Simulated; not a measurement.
# Timings for Ga24AsN23: PBE and r²SCAN

The system is a supercell of composition Ga24AsN23. A run at the r²SCAN level (48 atoms, 4×3×2 k mesh) finished in 4.8 min, on 4 threads of an Arm Neoverse V1. Every run below took under five minutes.

Starting cell: 48 atoms, edges of 6.360, 9.540 and 10.332 Å, angles of 90°, 90° and 120°, 11.31 Å³ per atom. Relaxation of the atoms, computed with an electronic-structure code. Further output: populations and field gradients. Settings: plane waves to 420 eV with PAW; a 4×3×3 k mesh; no spin polarisation. PBE took 4.7 min on 4 threads of an Intel Xeon 6975P-C (Granite Rapids). Result: gap 1.09 eV.

Cell: 48 atoms, edges of 6.360, 9.540 and 10.332 Å, angles of 90°, 90° and 120°, 11.31 Å³ per atom. Its atoms' positions may differ from those above. Single point with forces, stress, populations and field gradients, run with an electronic-structure code. Settings: plane waves to 500 eV with PAW; a 4×3×2 k mesh; no spin polarisation. r²SCAN took 4.8 min on 4 threads of an Arm Neoverse V1. Result: gap 1.49 eV, pressure 7.5 GPa, largest force 0.114 eV/Å.

The r²SCAN run was launched with `dft run input.yaml --threads 4 --pin off --max-ram 8192MiB --backend cpu --events-out ev --progress --plain --runs-dir out`.

Times are wall-clock times, each measured once on a host shared with other jobs, which makes it rough. The program was a development build of December 2026, and later builds may differ in speed. Gaps lie between the cell's highest filled and lowest empty level on the k mesh. Results belong to these settings; their convergence is not shown here.
